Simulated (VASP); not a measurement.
## Ba: elastic constants with revPBE

Crystal: Ba.

```
Ba
1.0
    -2.47262    2.47262    2.47262
     2.47262   -2.47262    2.47262
     2.47262    2.47262   -2.47262
Ba
1
Cartesian
  0.0000 0.0000 0.0000
```

The cell isn't the ideal one: volume scaled by 0.96.

| Item | Value |
| --- | --- |
| Program | VASP 6.6.1 |
| Task | elastic constants |
| Functional | revPBE |
| Potentials or basis | VASP PAW PBE potentials, release 64 (Ba_sv) |
| Cutoff | 600 eV |
| k mesh | 6 × 6 × 6 |
| Occupations | gaussian, width 0.1 eV |
| Spin | no spin polarisation |
| Dipole correction | no |
| Ions in elastic constants | relaxed |
| Further INCAR settings | ALGO = Fast; EDIFF = 1e-08; IBRION = 6; POTIM = 0.015; NSW = 1; ISIF = 3 |

| Property | Result |
| --- | --- |
| Elastic constants C11, C12, C44 | 14, 10, 10 GPa |
| Voigt bulk modulus | 11 GPa |

Elastic tensor in Voigt notation (GPa, in the Cartesian axes of the cell as first typed):
```
14 10 10  0  0  0
10 14 10  0  0  0
10 10 14  0  0  0
 0  0  0 10  0  0
 0  0  0  0 10  0
 0  0  0  0  0 10
```

Clamped-ion elastic tensor (GPa):
```
14 10 10  0  0  0
10 14 10  0  0  0
10 10 14  0  0  0
 0  0  0 10  0  0
 0  0  0  0 10  0
 0  0  0  0  0 10
```

It took 5.3 min on 1 thread of AMD EPYC 7R13 Processor (Zen 3) (shared host), peak memory 0.24 GiB.

Pressure term: the cell is under a pressure of 1.1 GPa, the mean of the first three numbers on OUTCAR's first "in kB" line. By convention, VASP's IBRION = 6 tables give the curvature of the energy in logarithmic strain, while the moduli and stability follow from the slopes of stress against strain. In a stressed cell the two differ by the pressure in the nine constants of the upper-left block (C11, C12, …, C33). So 1.1 GPa was added to those nine, and the others, such as C44, are unchanged. That makes C11 14 GPa in place of 13, and the Voigt bulk modulus 11 GPa in place of 10.

Caveat: the cell is under stress, which shifts elastic constants; the PAW data sets were made with another functional, which shifts forces and pressure a little. Spin-orbit coupling is left out, which matters for the levels of Ba.
